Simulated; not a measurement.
# Timings for CH4B2O: B97 and B2PLYP

CH4B2O (SMILES BB1CO1) has 8 atoms, and is taken here as neutral and with spin multiplicity 3, which need not be its ground state. A run at the B2PLYP/def2-TZVP level (148 basis functions) took 16 s, on 2 threads of an Arm Neoverse V1.

Neighbour distances include: C–O 1.47 Å, B–O 1.34 Å, B–C 1.53 Å, B–B 1.64 Å. Single points, computed with an electronic-structure code. Settings: unrestricted. Each run used 2 threads of an Arm Neoverse V1.
- B97 (x2c-TZVPPall, 180 functions; density fitting): 26 s; energy −165.33889 hartree
- B2PLYP (def2-TZVP, 148 functions; 4 frozen orbitals; also forces): 16 s; energy −165.15727 hartree

No cost ratio is given, since the runs differ in settings.

The B2PLYP/def2-TZVP run was launched with `dft run in.yaml --threads 2 --pin off --events-out ev --progress --plain --max-ram 4352MiB`.

Each time is the wall time of a single run on a host shared with other jobs, which makes it rough. The times of the program are those of a development build of December 2026. Unless noted, its times include a search for a lower state from other starts. Results belong to these settings; their convergence is not shown here.
